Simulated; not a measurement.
CSi: results and run times by method

CSi has 2 atoms, and is taken here with a charge of −1 and with spin multiplicity 4, which need not be its ground state. A run at the CCSDT(Q)/aug-cc-pVTZ level (96 basis functions) needed 29 s, on one NVIDIA H100 GPU and 2 threads of an AMD EPYC 7R13 (Zen 3). Every run below took under a minute.

Neighbour distances: Si–C 1.82 Å. Single points, run with an electronic-structure code.

Method    Basis                       Energy (hartree)  Correlation energy (hartree)  Wall time  Hardware                                            Notes
LDA       aug-cc-pVTZ (96 functions)  −325.88508        –                             3.4 s      1 × NVIDIA H100 + 2 threads, AMD EPYC 7R13 (Zen 3)  unrestricted
PBE       aug-cc-pVTZ (96 functions)  −327.21041        –                             6.0 s      1 × NVIDIA H100 + 2 threads, AMD EPYC 7R13 (Zen 3)  unrestricted
r²SCAN    aug-cc-pVTZ (96 functions)  −327.35857        –                             7.0 s      1 × NVIDIA H100 + 2 threads, AMD EPYC 7R13 (Zen 3)  unrestricted
HF        aug-cc-pVTZ (96 functions)  −326.64123        –                             6.0 s      1 thread, AMD EPYC 7R13 (Zen 3)                     unrestricted
B3LYP     aug-cc-pVTZ (96 functions)  −327.42399        –                             6.5 s      1 × NVIDIA H100 + 2 threads, AMD EPYC 7R13 (Zen 3)  unrestricted
PBE0      aug-cc-pVTZ (96 functions)  −327.23224        –                             3.2 s      1 × NVIDIA H100 + 2 threads, AMD EPYC 7R13 (Zen 3)  unrestricted
ωB97M-V   aug-cc-pVTZ (96 functions)  −327.36384        –                             8.5 s      1 × NVIDIA H100 + 2 threads, AMD EPYC 7R13 (Zen 3)  unrestricted
B2PLYP    aug-cc-pVTZ (96 functions)  −327.24594        –                             6.0 s      1 × NVIDIA H100 + 2 threads, AMD EPYC 7R13 (Zen 3)  6 frozen orbitals; unrestricted
MP2       aug-cc-pVDZ (50 functions)  −326.76870        −0.14437                      4.9 s      1 thread, Arm Neoverse V2                           6 frozen orbitals; unrestricted; also forces
RPA@PBE   aug-cc-pVTZ (96 functions)  −327.00702        −0.40823                      5.5 s      1 × NVIDIA H100 + 2 threads, AMD EPYC 7R13 (Zen 3)  6 frozen orbitals; unrestricted
CCSD(T)   aug-cc-pVTZ (96 functions)  −326.87557        −0.23433                      22 s       1 × NVIDIA H100 + 2 threads, AMD EPYC 7R13 (Zen 3)  6 frozen orbitals; unrestricted
CCSDT(Q)  aug-cc-pVTZ (96 functions)  −326.88869        −0.27367                      29 s       1 × NVIDIA H100 + 2 threads, AMD EPYC 7R13 (Zen 3)  6 frozen orbitals; restricted open-shell
full CI   STO-3G (14 functions)       −322.61515        –                             0.15 s     1 thread, Arm Neoverse V2                           6 frozen orbitals; restricted open-shell; no search from other starts

No ratio to PBE/aug-cc-pVTZ is drawn for the higher levels, because of different hardware or settings or searches for a lower state. The highest filled level lies above zero in at least one run, where the extra charge is then held only by the finite basis. ⟨S²⟩ of the unrestricted determinant reaches 4.36, against 3.75 for a pure spin state. The T1 diagnostic reaches 0.085, so coupled cluster is less dependable here than usual.

The CCSDT(Q)/aug-cc-pVTZ run was launched with:
    dft run in.yaml --threads 2 --pin off --events-out ev --progress --plain --max-ram 24576MiB --backend cuda --devices 0, --max-vram 18GiB

Times are wall-clock times, each measured once on a host shared with other jobs, which makes it rough. Other jobs may have used the GPU too. The program was a development build of December 2026, and later builds may differ in speed. Unless noted, its times include a search for a lower state from other starts. Results belong to these settings; their convergence is not shown here.
